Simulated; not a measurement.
The cost of calculations on YbO

The system is a crystal of composition YbO. A run at the r²SCAN level (4 atoms, 8×8×6 k mesh) finished in 21 s, on 2 threads of an Arm Neoverse V2. Every run below took under a minute.

Cell: 4 atoms, space group P4/nmm, edges of 4.130, 4.130 and 5.301 Å, angles of 90°, 22.60 Å³ per atom. Single points with forces, stress and populations, run with an electronic-structure code. Settings: an 8×8×6 k mesh; no spin polarisation. Hardware for each run: 2 threads of an Arm Neoverse V2.

Method  Basis        Gap (eV)  Pressure (GPa)  Largest force (eV/Å)  Wall time  Notes
LDA     PAW, 420 eV  none      −5.9            0.737                 10 s
PBEsol  PAW, 420 eV  none      −3.2            0.398                 8.1 s
r²SCAN  PAW, 500 eV  none      −1.9            0.269                 21 s       also fields on a grid

No ratio to LDA is drawn for r²SCAN, since the runs differ in settings.

The r²SCAN run was launched with:
    dft run input.yaml --threads 2 --pin off --max-ram 2662MiB --backend cpu --events-out ev --progress --plain --runs-dir out

Each time is the wall time of a single run on a shared host, where other jobs can slow it. The times of the program are those of a development build of December 2026. Results belong to these settings; their convergence is not shown here.
